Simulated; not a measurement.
# How long does r²SCAN take for SnNSe?

SnNSe (SMILES [N]#[Sn][Se]) has 3 atoms, and is taken here as neutral and with spin multiplicity 2. A run at the r²SCAN-D4/def2-SVP level (72 basis functions) needed 7.8 s, on 1 thread of an Intel Xeon at 2.5 GHz (Skylake/Cascade Lake). Every run below took under a minute.

Neighbour distances: Sn–Se 2.41 Å, Sn–N 1.84 Å. Single points, computed with an electronic-structure code. Settings: unrestricted. Each one ran with 1 thread of an Intel Xeon at 2.5 GHz (Skylake/Cascade Lake).

| Method | Basis | Energy (hartree) | Wall time | Notes |
| --- | --- | --- | --- | --- |
| r²SCAN-D4 | def2-SVP (72 functions) | −2670.20023 | 7.8 s | no search from other starts; core potential |
| HF | STO-3G (50 functions) | −8390.55413 | 31 s |  |

No ratio is drawn from the two times, since the runs differ in settings. ⟨S²⟩ of the unrestricted determinant reaches 2.22, against 0.75 for a pure spin state.

The r²SCAN-D4/def2-SVP run was launched with `dft run input.yaml --threads 1 --pin off --max-ram 2610MiB --events-out events.jsonl --progress --plain --runs-dir runs`.

Each time is the wall time of a single run on a host shared with other jobs, which makes it rough. The times of the program are those of a development build of December 2026. Unless noted, its times include a search for a lower state from other starts. Results belong to these settings; their convergence is not shown here.
